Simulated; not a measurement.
# CsSnBr3: results and run times by method

The system is a periodic cell of composition CsSnBr3. A run at the HSE06 level (40 atoms, 1×1×1 k mesh) finished in 12 s, on one NVIDIA GB200 GPU and 8 threads of an Arm Neoverse V2. Every run below took under a minute.

Cell: 40 atoms, edges of 11.491 Å, angles of 90°, 37.94 Å³ per atom. Single points with forces, populations and analysis of states, computed with an electronic-structure code. Settings: a 1×1×1 k mesh; no spin polarisation. Each one ran with one NVIDIA GB200 GPU and 8 threads of an Arm Neoverse V2.

| Method | Basis | Gap (eV) | Largest force (eV/Å) | Wall time |
| --- | --- | --- | --- | --- |
| r²SCAN | PAW, 500 eV | 0.41 | 0.056 | 3.6 s |
| HSE06 | PAW, 420 eV | 0.79 | 0.049 | 12 s |

No ratio is drawn from the two times, since the runs differ in settings.

The HSE06 run was launched with `dft run in.yaml --threads 8 --pin off --max-ram 118750MiB --runs-dir r --events-out ev --progress --plain --backend cuda --devices 0, --max-vram 170GiB`.

Each time is the wall time of a single run on a shared host, where other jobs can slow it. Other jobs may have used the GPU too. The times of the program are those of a development build of December 2026. Gaps are read on the k mesh, which can miss the band edges. The results hold for the settings shown, and need not be converged.
